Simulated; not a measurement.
# CsMnCl3 at 2 levels of theory: results, times and hardware

The system is a crystal of composition CsMnCl3. A run at the r²SCAN level (10 atoms, 5×5×3 k mesh) took 1.9 min, on 2 threads of an Arm Neoverse V2, building on an earlier run.

Starting cell: 5 atoms, space group Pm-3m, edges of 5.695 Å, angles of 90°, 36.95 Å³ per atom. Relaxation of cell and atoms, run with an electronic-structure code. Further output: populations. Settings: plane waves to 420 eV with PAW; a 6×6×6 k mesh; spin-polarised. PBE took 73 s on 1 thread of an Arm Neoverse V2. Result: relaxed volume 27.41 Å³/atom, gap 1.32 eV, net moment 5.00 μB.

Another cell: 10 atoms, space group Pm-3m, edges of 5.122, 5.122 and 10.245 Å, angles of 90°, 26.88 Å³ per atom. Single point with forces, stress, bands on a path, DOS, Bader charges, populations and fields on a grid, run with an electronic-structure code. Settings: plane waves to 500 eV with PAW; a 5×5×3 k mesh; spin-polarised; started from an earlier run. r²SCAN took 1.9 min on 2 threads of an Arm Neoverse V2. Result: gap 2.73 eV, pressure −0.3 GPa.

The r²SCAN run was launched with `dft run input.yaml --threads 2 --pin off --max-ram 5120MiB --backend cpu --events-out ev --progress --plain --runs-dir out`.

Each time is the wall time of a single run on a host shared with other jobs, which makes it rough. The times of the program are those of a development build of December 2026. With spin, its times can include a search for a lower state. Gaps are read on the k mesh, which can miss the band edges. The results hold for the settings shown, and need not be converged.
